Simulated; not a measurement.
CH4BBrSi at 12 levels of theory: results, times and hardware

CH4BBrSi (SMILES BrB1C[SiH2]1) has 8 atoms, and is taken here as neutral and with spin multiplicity 1. A run at the CCSD(T)/def2-TZVPP level (208 basis functions) took 1.8 min, on 2 threads of an Arm Neoverse V2.

Neighbour distances include: B–Br 1.89 Å, Si–C 1.97 Å, B–Si 1.92 Å, B–C 1.51 Å. Single points, computed with an electronic-structure code. Hardware for each run: 2 threads of an Arm Neoverse V2.

Method      Basis                       Energy (hartree)  Correlation energy (hartree)  HOMO–LUMO gap (eV)  Dipole (D)  Wall time  Notes
BLYP-D4     def2-TZVPP (208 functions)  −2929.01313       –                             3.07                –           2.6 s
revPBE-D4   def2-TZVPP (208 functions)  −2928.73562       –                             3.04                –           2.4 s
B97M-V      def2-TZVPP (208 functions)  −2928.49525       –                             3.53                –           12 s
r²SCAN-D4   def2-TZVPP (208 functions)  −2928.93339       –                             3.44                1.41        6.0 s      also forces
HF          cc-pVTZ (193 functions)     −2926.27401       –                             –                   –           1.5 s
HSE06-D4    def2-TZVPP (208 functions)  −2928.50886       –                             4.20                –           4.2 s
PBE0-D4     def2-TZVPP (208 functions)  −2928.51565       –                             4.97                –           3.7 s
r²SCAN0-D4  def2-TZVPP (208 functions)  −2928.92304       –                             5.22                –           7.0 s
PBE-QIDH    def2-TZVPP (208 functions)  −2928.10208       –                             –                   –           7.0 s      16 frozen orbitals
MP2         def2-QZVPP (393 functions)  −2927.29432       −1.00683                      –                   –           22 s       16 frozen orbitals
RPA@PBE     def2-TZVPP (208 functions)  −2927.27099       −1.09502                      –                   –           5.5 s      16 frozen orbitals
CCSD(T)     def2-TZVPP (208 functions)  −2926.95560       −0.72883                      –                   –           1.8 min    16 frozen orbitals

At the same numerical settings on the same kind of machine, PBE-QIDH/def2-TZVPP took about 2.7 times as long as BLYP-D4/def2-TZVPP, RPA@PBE/def2-TZVPP about 2.2 times and CCSD(T)/def2-TZVPP about 42 times. No ratio to BLYP-D4/def2-TZVPP is drawn for r²SCAN-D4/def2-TZVPP or MP2/def2-QZVPP, since the runs differ in settings.

The CCSD(T)/def2-TZVPP run was launched with:
    dft run in.yaml --threads 2 --pin off --events-out ev --progress --plain --max-ram 4352MiB

Times are wall-clock times, each measured once on a shared host, where other jobs can slow it. The program was a development build of December 2026, and later builds may differ in speed. Unless noted, its times include a search for a lower state from other starts. Results belong to these settings; their convergence is not shown here.
